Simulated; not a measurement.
How long does CCSD(T) take for SiN2H3BrF2?

SiN2H3BrF2 (SMILES NN[Si](F)(F)Br) has 9 atoms, and is taken here as neutral and with spin multiplicity 1. A run at the CCSD(T)/def2-SVP level (121 basis functions) took 22 s, on 2 threads of an Intel Xeon Platinum 8375C (Ice Lake).

Neighbour distances include: Si–Br 2.22 Å, Si–F 1.62 Å, Si–N 1.71 Å, N–N 1.41 Å. Single points, computed with an electronic-structure code. Hardware for each run: 2 threads of an Intel Xeon Platinum 8375C (Ice Lake).

Method   Basis                       Energy (hartree)  Correlation energy (hartree)  HOMO–LUMO gap (eV)  Dipole (D)  Wall time  Notes
PBE0     def2-SVPD (175 functions)   −3173.46744       –                             7.73                1.74        7.8 s      also forces
MP2      def2-TZVPP (256 functions)  −3172.51407       −1.30844                      –                   –           9.3 s      18 frozen orbitals
CCSD(T)  def2-SVP (121 functions)    −3171.45716       −1.07425                      –                   –           22 s       18 frozen orbitals

No ratio to PBE0/def2-SVPD is drawn for MP2/def2-TZVPP or CCSD(T)/def2-SVP, since the runs differ in settings.

Another geometry was used too. Neighbour distances include: Si–Br 2.16 Å, Si–F 1.59 Å, Si–N 1.69 Å, N–N 1.42 Å. Single point, run with an electronic-structure code. Settings: def2-SVP (121 functions); no search from other starts. r²SCAN-D4 took 3.9 s on 2 threads of an Intel Xeon Platinum 8375C (Ice Lake). Result: energy −3173.98914 hartree, HOMO–LUMO gap 6.77 eV.

The CCSD(T)/def2-SVP run was launched with:
    dft run input.yaml --threads 2 --pin off --max-ram 4350MiB --events-out events.jsonl --progress --plain --runs-dir runs

Times are wall-clock times, each measured once on a host shared with other jobs, which makes it rough. The program was a development build of December 2026, and later builds may differ in speed. Unless noted, its times include a search for a lower state from other starts. The results hold for the settings shown, and need not be converged.
